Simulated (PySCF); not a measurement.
# Timings for C3H8O3Si: PBE0 and B3LYP

C3H8O3Si (SMILES COCC(=O)O[SiH3]) has 15 atoms, and is taken here as neutral and with spin multiplicity 1. A TDDFT calculation at the B3LYP/def2-SVPD level (217 basis functions) finished in 29 s in PySCF, on 1 thread of an Arm Neoverse V2. Every run below took under a minute.

Neighbour distances include: Si–O 1.67 Å, C–O 1.20 to 1.41 Å, C–C 1.52 Å, Si–H 1.46 Å. TDDFT calculations with polarisability, run with PySCF 2.14.0 (with in-house routines). Settings: def2-SVPD (217 functions); density fitting. Hardware for each run: 1 thread of an Arm Neoverse V2.

| Method | Lowest singlet excitation (eV) | HOMO–LUMO gap (eV) | Wall time | Notes |
| --- | --- | --- | --- | --- |
| B3LYP | 5.64 | 6.96 | 29 s | 1 singlet; continuum solvent, methanol |
| PBE0 | 5.66 | 7.42 | 39 s | 6 singlets and 2 triplets |

No cost ratio is given, since the runs differ in settings.

Times are wall-clock times, each measured once on a shared host, where other jobs can slow it. The results hold for the settings shown, and need not be converged.
